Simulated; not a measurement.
# How long does CCSD(T) take for MgSiH3?

MgSiH3 (SMILES [Mg][SiH3]) has 5 atoms, and is taken here as neutral and with spin multiplicity 2. A run at the CCSD(T)/def2-TZVPP level (116 basis functions) needed 12 s, on 2 threads of an Intel Xeon 6975P-C (Granite Rapids). Every run below took under a minute.

Neighbour distances: Mg–Si 2.65 Å, Si–H 1.50 Å. Single points, computed with an electronic-structure code. Settings: def2-TZVPP (116 functions); unrestricted. Each one ran with 2 threads of an Intel Xeon 6975P-C (Granite Rapids).
- PBE-D4: 1.1 s; energy −491.06181 hartree
- r²SCAN-D4: 3.1 s; energy −491.28253 hartree
- B3LYP-D4: 1.4 s; energy −491.39225 hartree
- PBE0-D4: 1.7 s; energy −491.11146 hartree
- ωB97M-V: 6.0 s; energy −491.28793 hartree
- CCSD(T) (6 frozen orbitals): 12 s; energy −490.62505 hartree, correlation energy −0.35687 hartree

No ratio to PBE-D4 is drawn for the higher levels, because of different settings or searches for a lower state.

The CCSD(T) run was launched with `dft run in.yaml --threads 2 --pin off --events-out ev --progress --plain --max-ram 4352MiB`.

Times are wall-clock times, each measured once on a host shared with other jobs, which makes it rough. The times of the program are those of a development build of December 2026. Unless noted, its times include a search for a lower state from other starts. Results belong to these settings; their convergence is not shown here.
